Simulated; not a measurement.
# How long does CCSD(T) take for CH7AlBeSi?

CH7AlBeSi (SMILES [BeH][CH2][SiH2][AlH2]) has 11 atoms, and is taken here as neutral and with spin multiplicity 1. A run at the CCSD(T)/def2-SVP level (94 basis functions) finished in 3.3 s, on 2 threads of an Arm Neoverse V1.

Neighbour distances include: Al–Si 2.46 Å, Si–C 1.89 Å, Be–C 1.67 Å, Si–H 1.51 Å. Single points, computed with an electronic-structure code. Each one ran with 2 threads of an Arm Neoverse V1.
- MP2 (def2-TZVPP, 232 functions; 11 frozen orbitals): 3.9 s; energy −587.89528 hartree, correlation energy −0.45645 hartree
- CCSD(T) (def2-SVP, 94 functions; 11 frozen orbitals): 3.3 s; energy −587.60319 hartree, correlation energy −0.41174 hartree

No ratio is drawn from the two times, since the runs differ in settings.

Another geometry was used too. Neighbour distances include: Al–Si 2.41 Å, Si–C 1.94 Å, Be–C 1.70 Å, Si–H 1.49 Å. Single point, run with an electronic-structure code. Settings: def2-SVP (94 functions); no search from other starts. r²SCAN-D4 took 1.8 s on 2 threads of an Arm Neoverse V1. Result: energy −588.62061 hartree.

The CCSD(T)/def2-SVP run was launched with `dft run input.yaml --threads 2 --pin off --max-ram 4350MiB --events-out events.jsonl --progress --plain --runs-dir runs`.

Each time is the wall time of a single run on a shared host, where other jobs can slow it. The program was a development build of December 2026, and later builds may differ in speed. Unless noted, its times include a search for a lower state from other starts. The results hold for the settings shown, and need not be converged.
